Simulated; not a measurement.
# C6H7BS at 2 levels of theory: results, times and hardware

C6H7BS (SMILES Bc1ccc(C=C)s1) has 15 atoms, and is taken here as neutral and with spin multiplicity 3, which need not be its ground state. A run at the PBE0/def2-SVPD level (223 basis functions) finished in 47 s, on 2 threads of an Intel Xeon at 2.5 GHz (Skylake/Cascade Lake).

Neighbour distances include: C–S 1.73 to 1.75 Å, C–C 1.34 to 1.45 Å, B–C 1.52 Å, C–H 1.09 to 1.10 Å. Single point, run with an electronic-structure code. Settings: def2-SVPD (223 functions); unrestricted. PBE0 took 47 s on 2 threads of an Intel Xeon at 2.5 GHz (Skylake/Cascade Lake). Result: energy −655.01530 hartree.

Another geometry was used too. Neighbour distances include: C–S 1.73 to 1.75 Å, C–C 1.33 to 1.44 Å, B–C 1.52 Å, C–H 1.08 Å. Single point, computed with an electronic-structure code. Settings: def2-SVP (151 functions); unrestricted; no search from other starts. r²SCAN-D4 took 5.4 s on 4 threads of an Arm Neoverse V1. Result: energy −655.27406 hartree.

The PBE0/def2-SVPD run was launched with `dft run input.yaml --threads 2 --pin off --max-ram 5220MiB --events-out events.jsonl --progress --plain --runs-dir runs`.

Each time is the wall time of a single run on a host shared with other jobs, which makes it rough. The program was a development build of December 2026, and later builds may differ in speed. Unless noted, its times include a search for a lower state from other starts. The results hold for the settings shown, and need not be converged.
